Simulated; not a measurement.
# Li3SBr at 2 levels of theory: results, times and hardware

The system is a crystal of composition Li3SBr. A run at the r²SCAN level (5 atoms, 6×6×6 k mesh) finished in 12 s, on 1 thread of an Intel Xeon 6975P-C (Granite Rapids). Every run below took under five minutes.

Starting cell: 5 atoms, space group Pm, edges of 4.603, 4.542 and 4.676 Å, angles of 90°, 92.8° and 90°, 19.53 Å³ per atom. Relaxation of cell and atoms, run with an electronic-structure code. Settings: plane waves to 420 eV with PAW; a 6×6×6 k mesh; no spin polarisation. PBE took 2.1 min on 1 thread of an Intel Xeon 6975P-C (Granite Rapids). Result: relaxed volume 20.23 Å³/atom, gap 3.83 eV.

Another cell: 5 atoms, space group Pm, edges of 4.668, 4.592 and 4.719 Å, angles of 90°, 90.9° and 90°, 20.23 Å³ per atom. Single point with forces and stress, run with an electronic-structure code. Settings: plane waves to 500 eV with PAW; a 6×6×6 k mesh; no spin polarisation. r²SCAN took 12 s on 1 thread of an Intel Xeon 6975P-C (Granite Rapids). Result: gap 4.47 eV, pressure −0.3 GPa, largest force 0.008 eV/Å.

The r²SCAN run was launched with `dft run input.yaml --threads 1 --pin off --max-ram 2560MiB --backend cpu --events-out ev --progress --plain --runs-dir out`.

Each time is the wall time of a single run on a shared host, where other jobs can slow it. The program was a development build of December 2026, and later builds may differ in speed. Gaps are read on the k mesh, which can miss the band edges. Results belong to these settings; their convergence is not shown here.
